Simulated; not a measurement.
# How long does CCSD(T) take for CH3ClO2W?

CH3ClO2W (SMILES [CH3][W](=[O])(=[O])[Cl]) has 8 atoms, and is taken here as neutral and with spin multiplicity 1. A run at the CCSD(T)/def2-TZVPP level (233 basis functions) took 6.7 min, on 4 threads of an Arm Neoverse N1.

Neighbour distances: W–Cl 2.27 Å, W–O 1.70 Å, W–C 2.10 Å, C–H 1.09 Å. Single points, computed with an electronic-structure code. Settings: core potential. Each run used 4 threads of an Arm Neoverse N1.

| Method | Basis | Energy (hartree) | Correlation energy (hartree) | HOMO–LUMO gap (eV) | Dipole (D) | Wall time | Notes |
| --- | --- | --- | --- | --- | --- | --- | --- |
| LDA | def2-TZVPP (233 functions) | −714.92066 | – | 4.05 | – | 2.0 s |  |
| revPBE-D4 | def2-TZVPP (233 functions) | −717.90273 | – | 4.10 | – | 3.6 s |  |
| B97M-V | def2-TZVPP (233 functions) | −717.77831 | – | 4.65 | – | 17 s |  |
| r²SCAN-D4 | def2-TZVPP (233 functions) | −717.86269 | – | 4.53 | 2.90 | 9.5 s | also forces |
| BHLYP-D4 | def2-TZVPP (233 functions) | −717.68488 | – | 8.84 | – | 6.0 s |  |
| HSE06-D4 | def2-TZVPP (233 functions) | −717.55063 | – | 5.65 | – | 6.0 s |  |
| PBE0-D4 | def2-TZVPP (233 functions) | −717.56780 | – | 6.43 | – | 5.5 s |  |
| PBE-QIDH | def2-TZVPP (233 functions) | −717.35717 | – | – | – | 11 s | 8 frozen orbitals |
| MP2 | def2-QZVPP (412 functions) | −716.97190 | −1.49303 | – | – | 27 s | 8 frozen orbitals |
| RPA@PBE | def2-TZVPP (233 functions) | −717.35681 | −1.98597 | – | – | 13 s | 8 frozen orbitals |
| CCSD(T) | def2-TZVPP (233 functions) | −716.85373 | −1.39756 | – | – | 6.7 min | 8 frozen orbitals |

On like hardware and at like settings, PBE-QIDH/def2-TZVPP took about 5.1 times as long as LDA/def2-TZVPP, RPA@PBE/def2-TZVPP about 6.1 times and CCSD(T)/def2-TZVPP about 200 times. No ratio to LDA/def2-TZVPP is drawn for r²SCAN-D4/def2-TZVPP or MP2/def2-QZVPP, since the runs differ in settings.

The CCSD(T)/def2-TZVPP run was launched with `dft run in.yaml --threads 4 --pin off --events-out ev --progress --plain --max-ram 10444MiB`.

Each time is the wall time of a single run on a shared host, where other jobs can slow it. The times of the program are those of a development build of December 2026. Unless noted, its times include a search for a lower state from other starts. Results belong to these settings; their convergence is not shown here.
